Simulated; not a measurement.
# What PBE and CCSD(T) cost for CH9Cl3OSi2

CH9Cl3OSi2 has 16 atoms, and is taken here as neutral and with spin multiplicity 1. A run at the CCSD(T)/def2-TZVPP level (398 basis functions) needed 19 s, on one NVIDIA H100 GPU and 4 threads of an AMD EPYC 7R13 (Zen 3).

Neighbour distances include: Si–Cl 2.06 to 2.09 Å, Si–Si 2.34 Å, Si–C 1.85 Å, Cl–H 1.32 Å. No bond of normal length joins CH6Cl2Si2, HCl and H2O, which come within 1.69 Å. The geometry need not be a minimum. Single points, computed with an electronic-structure code.

| Method | Basis | Energy (hartree) | Correlation energy (hartree) | HOMO–LUMO gap (eV) | Wall time | Hardware | Notes |
| --- | --- | --- | --- | --- | --- | --- | --- |
| BLYP-D4 | def2-TZVPP (398 functions) | −2078.54438 | – | – | 12 s | 1 × NVIDIA H100 + 4 threads, AMD EPYC 7R13 (Zen 3) |  |
| PBE-D4 | def2-TZVPP (398 functions) | −2077.58566 | – | – | 10 s | 1 × NVIDIA H100 + 4 threads, AMD EPYC 7R13 (Zen 3) |  |
| B97M-V | def2-TZVPP (398 functions) | −2078.05569 | – | – | 12 s | 1 × NVIDIA H100 + 4 threads, AMD EPYC 7R13 (Zen 3) |  |
| r²SCAN-D4 | def2-TZVPP (398 functions) | −2078.37841 | – | – | 12 s | 1 × NVIDIA H100 + 4 threads, AMD EPYC 7R13 (Zen 3) |  |
| HF | STO-3G (64 functions) | −2051.54272 | – | – | 0.35 s | 4 threads, AMD EPYC 7R13 (Zen 3) |  |
| B3LYP-D4 | def2-TZVPP (398 functions) | −2078.70072 | – | – | 17 s | 1 × NVIDIA H100 + 4 threads, AMD EPYC 7R13 (Zen 3) |  |
| PBE0-D4 | def2-TZVPP (398 functions) | −2077.76430 | – | 7.75 | 22 s | 1 × NVIDIA H100 + 4 threads, AMD EPYC 7R13 (Zen 3) |  |
| ωB97M-V | def2-TZVPP (398 functions) | −2078.40780 | – | – | 14 s | 1 × NVIDIA H100 + 4 threads, AMD EPYC 7R13 (Zen 3) |  |
| PBE-QIDH | def2-TZVPP (398 functions) | −2077.31853 | – | – | 13 s | 1 × NVIDIA H100 + 4 threads, AMD EPYC 7R13 (Zen 3) | 27 frozen orbitals |
| MP2 | def2-QZVPP (734 functions) | −2076.02987 | −1.39337 | – | 9.5 s | 1 × NVIDIA H100 + 4 threads, AMD EPYC 7R13 (Zen 3) | 27 frozen orbitals |
| RPA@PBE | def2-TZVPP (398 functions) | −2076.64049 | −2.15617 | – | 13 s | 1 × NVIDIA H100 + 4 threads, AMD EPYC 7R13 (Zen 3) | 27 frozen orbitals |
| CCSD(T) | def2-TZVPP (398 functions) | −2076.00556 | −1.43048 | – | 19 s | 1 × NVIDIA H100 + 4 threads, AMD EPYC 7R13 (Zen 3) | 27 frozen orbitals |

No ratio to PBE-D4/def2-TZVPP is drawn for the higher levels, because of different settings or a GPU on a shared host.

The CCSD(T)/def2-TZVPP run was launched with `dft run in.yaml --threads 4 --pin off --events-out ev --progress --plain --max-ram 66560MiB --backend cuda --devices 0, --max-vram 37GiB`.

Times are wall-clock times, each measured once on a shared host, where other jobs can slow it. Other jobs may have used the GPU too. The program was a development build of December 2026, and later builds may differ in speed. Unless noted, its times include a search for a lower state from other starts. The results hold for the settings shown, and need not be converged.
